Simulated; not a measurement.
# NHO3: results and run times by method

NHO3 (SMILES N#[O+].[O-]O) has 5 atoms, and is taken here as neutral and with spin multiplicity 1. A run at the r²SCAN-D4/def2-SVP level (61 basis functions) needed 1.4 s, on 1 thread of an Arm Neoverse V1. Every run below took under ten seconds.

Neighbour distances: O–O 1.34 Å, N–O 1.12 Å, O–H 0.97 Å. No bond of normal length joins NO and HO2, which come within 1.82 Å. Single points, run with an electronic-structure code. Each one ran with 1 thread of an Arm Neoverse V1.
- r²SCAN-D4 (def2-SVP, 61 functions; no search from other starts): 1.4 s; energy −280.43733 hartree
- HF (STO-3G, 21 functions): 0.10 s; energy −275.58371 hartree

No ratio is drawn from the two times, since the runs differ in settings.

The r²SCAN-D4/def2-SVP run was launched with `dft run input.yaml --threads 1 --pin off --max-ram 2610MiB --events-out events.jsonl --progress --plain --runs-dir runs`.

Each time is the wall time of a single run on a host shared with other jobs, which makes it rough. The program was a development build of December 2026, and later builds may differ in speed. Unless noted, its times include a search for a lower state from other starts. Results belong to these settings; their convergence is not shown here.
